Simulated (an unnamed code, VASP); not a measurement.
# Bi2Te2Se at 8 levels of theory: results, times and hardware

The system is a crystal of composition Bi2Te2Se. A run at the G₀W₀@PBE level (5 atoms, 4×4×4 k mesh) took 76 s in the unnamed code, on one NVIDIA H100 GPU and 2 threads of an AMD EPYC 7R13 (Zen 3).

Cell: 5 atoms, space group R-3m, edges of 10.876 Å, angles of 22.9°, 34.25 Å³ per atom. Single points, run with the unnamed code. Settings: no spin polarisation.

| Method | Basis | k mesh | Gap (eV) | Pressure (GPa) | Largest force (eV/Å) | Wall time | Hardware | Notes |
| --- | --- | --- | --- | --- | --- | --- | --- | --- |
| PBE | all-electron LAPW | 4×4×4 | 0.47 | 0.8 | 0.097 | 5.8 s | 4 threads, Intel Xeon 6975P-C (Granite Rapids) | also forces and stress |
| r²SCAN | PAW, 500 eV | 6×6×6 | 0.73 | 0.0 | 0.049 | 10 s | 4 threads, Arm Neoverse V1 | also forces and stress |
| HSE06 | PAW, 420 eV | 6×6×6 | 0.89 | −0.7 | 0.174 | 2.0 min | 1 × NVIDIA H100 + 2 threads, AMD EPYC 7R13 (Zen 3) | also forces, stress and fields on a grid |
| PBE0 | PAW, 420 eV | 4×4×4 | 1.44 | −0.8 | 0.243 | 2.8 min | 2 threads, Intel Xeon at 2.7 GHz | also forces and stress |
| PBE0 | PAW, 420 eV | 6×6×6 | 1.41 | −0.7 | 0.193 | 3.1 min | 1 × NVIDIA H100 + 2 threads, AMD EPYC 7R13 (Zen 3) | also forces, stress, bands on a path and fields on a grid |
| G₀W₀@HSE06 | PAW, 420 eV | 4×4×4 | 0.92 | – | – | 1.8 min | 1 × NVIDIA H100 + 2 threads, AMD EPYC 7R13 (Zen 3) | 388 empty bands; screening to 100 eV; contour deformation |
| G₀W₀@PBE | PAW, 420 eV | 4×4×4 | 0.79 | – | – | 76 s | 1 × NVIDIA H100 + 2 threads, AMD EPYC 7R13 (Zen 3) | 861 empty bands; screening to 170 eV; contour deformation |
| G₀W₀@PBEsol | PAW, 420 eV | 4×4×4 | 0.74 | – | – | 35 s | 1 × NVIDIA H100 + 2 threads, AMD EPYC 7R13 (Zen 3) | 388 empty bands; screening to 100 eV; contour deformation |

No ratio to PBE is drawn for the higher levels, since the runs differ in hardware and settings. The 0.92 eV of G₀W₀@HSE06 is a quasiparticle gap; its starting point has 0.89 eV.

The starting cell is the same as above. Relaxations of the atoms, computed with VASP 6.6.1. Settings: no spin polarisation. Each one ran with 1 MPI rank on an Intel Xeon.

| Method | Basis | k mesh | Gap (eV) |
| --- | --- | --- | --- |
| LDA | PAW (Bi_d, Se, Te), 450 eV | 6×6×6 | 0.38 |
| r²SCAN | PAW (Bi_d, Se, Te), 520 eV | 3×3×3 | 0.72 |

r²SCAN includes a first step with PBE.

Each step of the r²SCAN (VASP) run was launched with `mpirun -np 1 vasp_std > vasp.out`.

Each time is the wall time of a single run on a host shared with other jobs, which makes it rough. Other jobs may have used the GPU too. The unnamed code was a development build of December 2026, and later builds may differ in speed. Gaps are read on the k mesh, which can miss the band edges. The results hold for the settings shown, and need not be converged.
